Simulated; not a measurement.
# CH7AlBO at 2 levels of theory: results, times and hardware

CH7AlBO has 11 atoms, and is taken here with a charge of +1 and with spin multiplicity 1. A run at the r²SCAN-D4/def2-SVP level (95 basis functions) needed 1.5 s, on 2 threads of an Arm Neoverse V1. Every run below took under ten seconds.

Neighbour distances include: Al–C 1.97 Å, Al–B 2.27 Å, B–O 1.21 Å, Al–H 1.52 Å. No bond of normal length joins CH5AlBO, H and H, which come within 0.85 Å. Single points, run with an electronic-structure code. Each one ran with 2 threads of an Arm Neoverse V1.

| Method | Basis | Energy (hartree) | Wall time | Notes |
| --- | --- | --- | --- | --- |
| r²SCAN-D4 | def2-SVP (95 functions) | −384.21858 | 1.5 s | no search from other starts |
| HF | STO-3G (31 functions) | −378.51266 | 0.12 s |  |

No ratio is drawn from the two times, since the runs differ in settings.

The r²SCAN-D4/def2-SVP run was launched with `dft run input.yaml --threads 2 --pin off --max-ram 4350MiB --events-out events.jsonl --progress --plain --runs-dir runs`.

Times are wall-clock times, each measured once on a shared host, where other jobs can slow it. The times of the program are those of a development build of December 2026. Unless noted, its times include a search for a lower state from other starts. The results hold for the settings shown, and need not be converged.
